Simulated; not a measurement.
How long does CCSD(T) take for SiNH5BrCl?

SiNH5BrCl has 9 atoms, and is taken here as neutral and with spin multiplicity 1. A run at the CCSD(T)/def2-TZVPP level (233 basis functions) needed 42 s, on 8 threads of an Intel Xeon Platinum 8488C (Sapphire Rapids). Every run below took under a minute.

Neighbour distances include: Si–Cl 2.06 Å, Si–N 1.73 Å, Br–H 1.47 Å, Si–H 1.48 Å. No bond of normal length joins SiNH4Cl and HBr, which come within 1.82 Å. The geometry need not be a minimum. Single points, computed with an electronic-structure code. Each one ran with 8 threads of an Intel Xeon Platinum 8488C (Sapphire Rapids).

Method     Basis                       Energy (hartree)  Correlation energy (hartree)  HOMO–LUMO gap (eV)  Wall time  Notes
BLYP-D4    def2-TZVPP (233 functions)  −3381.75323       –                             –                   0.90 s
PBE-D4     def2-TZVPP (233 functions)  −3380.95289       –                             –                   0.85 s
B97M-V     def2-TZVPP (233 functions)  −3381.07930       –                             –                   2.5 s
r²SCAN-D4  def2-TZVPP (233 functions)  −3381.64459       –                             –                   1.4 s
HF         STO-3G (46 functions)       −3341.55504       –                             –                   0.15 s
B3LYP-D4   def2-TZVPP (233 functions)  −3381.82799       –                             –                   1.3 s
PBE0-D4    def2-TZVPP (233 functions)  −3381.11385       –                             7.87                1.4 s
ωB97M-V    def2-TZVPP (233 functions)  −3381.52555       –                             –                   3.1 s
B2PLYP     def2-TZVPP (233 functions)  −3381.06629       –                             –                   2.3 s      20 frozen orbitals
MP2        def2-QZVPP (436 functions)  −3379.61498       −1.19263                      –                   9.5 s      20 frozen orbitals
RPA@PBE    def2-TZVPP (233 functions)  −3379.63817       −1.34470                      –                   2.0 s      20 frozen orbitals
CCSD(T)    def2-TZVPP (233 functions)  −3379.25414       −0.90615                      –                   42 s       20 frozen orbitals

With matching settings and hardware, B2PLYP/def2-TZVPP took about as long as B97M-V/def2-TZVPP, RPA@PBE/def2-TZVPP about 0.80 times as long and CCSD(T)/def2-TZVPP about 17 times as long. A ratio under one can come from fewer iterations or a quieter host. No ratio to B97M-V/def2-TZVPP is drawn for MP2/def2-QZVPP, since the runs differ in settings.

The CCSD(T)/def2-TZVPP run was launched with:
    dft run in.yaml --threads 8 --pin off --events-out ev --progress --plain --max-ram 19148MiB

Each time is the wall time of a single run on a shared host, where other jobs can slow it. The times of the program are those of a development build of December 2026. Unless noted, its times include a search for a lower state from other starts. The results hold for the settings shown, and need not be converged.
